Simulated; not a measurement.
# Timings for CH5BN2: PBE, CCSD(T) and more

CH5BN2 has 9 atoms, and is taken here with a charge of −1 and with spin multiplicity 2. A run at the CCSD(T)/def2-SVP level (81 basis functions) took 25 s, on 1 thread of an Arm Neoverse V1. Every run below took under a minute.

Neighbour distances include: C–N 1.46 to 1.49 Å, B–N 1.53 Å, B–C 1.57 Å, N–H 1.02 to 1.03 Å. Single points, computed with an electronic-structure code. Settings: def2-SVP (81 functions); unrestricted. Each one ran with 1 thread of an Arm Neoverse V1.

| Method | Energy (hartree) | Correlation energy (hartree) | Wall time | Notes |
| --- | --- | --- | --- | --- |
| PBE | −175.03057 | – | 3.3 s |  |
| r²SCAN | −175.15267 | – | 7.2 s |  |
| HF | −174.12065 | – | 1.2 s |  |
| B3LYP | −175.25720 | – | 3.9 s |  |
| ωB97M-V | −175.16872 | – | 17 s |  |
| MP2 | −174.68823 | −0.56758 | 1.3 s | 4 frozen orbitals |
| CCSD(T) | −174.74505 | −0.62440 | 25 s | 4 frozen orbitals |

No ratio to PBE is drawn for the higher levels, because of different settings or searches for a lower state. MP2 gives 91 % of the correlation energy of CCSD(T).

The CCSD(T) run was launched with `dft run job.yaml --threads 1 --pin off --max-ram 3480MiB --events-out events.jsonl --progress --plain --runs-dir runs`.

Times are wall-clock times, each measured once on a host shared with other jobs, which makes it rough. The program was a development build of December 2026, and later builds may differ in speed. Unless noted, its times include a search for a lower state from other starts. Results belong to these settings; their convergence is not shown here.
